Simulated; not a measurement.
# Timings for C3H9Al: PBE, CCSD(T) and more

C3H9Al has 13 atoms, and is taken here as neutral and with spin multiplicity 1. A run at the CCSD(T)/def2-TZVPP level (261 basis functions) took 2.1 min, on 4 threads of an Arm Neoverse V1. Every run below took under five minutes.

Neighbour distances: Al–C 2.45 Å, C–C 1.34 to 1.49 Å, Al–H 1.59 to 1.60 Å, C–H 1.08 to 1.09 Å. The geometry need not be a minimum. Single points, run with an electronic-structure code. Hardware for each run: 4 threads of an Arm Neoverse V1.

| Method | Basis | Energy (hartree) | Correlation energy (hartree) | HOMO–LUMO gap (eV) | Wall time | Notes |
| --- | --- | --- | --- | --- | --- | --- |
| LDA | def2-TZVPP (261 functions) | −359.94796 | – | – | 1.3 s |  |
| PBE-D4 | def2-TZVPP (261 functions) | −361.86002 | – | – | 2.1 s |  |
| B97M-V | def2-TZVPP (261 functions) | −362.12595 | – | – | 11 s |  |
| r²SCAN-D4 | def2-TZVPP (261 functions) | −362.06556 | – | – | 4.4 s |  |
| HF | STO-3G (33 functions) | −356.38080 | – | – | 0.10 s |  |
| B3LYP-D4 | def2-TZVPP (261 functions) | −362.22175 | – | – | 2.7 s |  |
| PBE0-D4 | def2-TZVPP (261 functions) | −361.90709 | – | 6.71 | 3.0 s |  |
| ωB97M-V | def2-TZVPP (261 functions) | −362.07109 | – | – | 9.0 s |  |
| B2PLYP | def2-TZVPP (261 functions) | −361.93177 | – | – | 6.0 s | 8 frozen orbitals |
| MP2 | def2-QZVPP (511 functions) | −361.43643 | −0.65231 | – | 26 s | 8 frozen orbitals |
| RPA@PBE | def2-TZVPP (261 functions) | −361.82248 | −1.09813 | – | 5.5 s | 8 frozen orbitals |
| CCSD(T) | def2-TZVPP (261 functions) | −361.46529 | −0.69416 | – | 2.1 min | 8 frozen orbitals |

With matching settings and hardware, B2PLYP/def2-TZVPP took about 2.8 times as long as PBE-D4/def2-TZVPP, RPA@PBE/def2-TZVPP about 2.6 times and CCSD(T)/def2-TZVPP about 59 times. No ratio to PBE-D4/def2-TZVPP is drawn for MP2/def2-QZVPP, since the runs differ in settings.

The CCSD(T)/def2-TZVPP run was launched with `dft run in.yaml --threads 4 --pin off --events-out ev --progress --plain --max-ram 9574MiB`.

Each time is the wall time of a single run on a shared host, where other jobs can slow it. The program was a development build of December 2026, and later builds may differ in speed. Unless noted, its times include a search for a lower state from other starts. The results hold for the settings shown, and need not be converged.
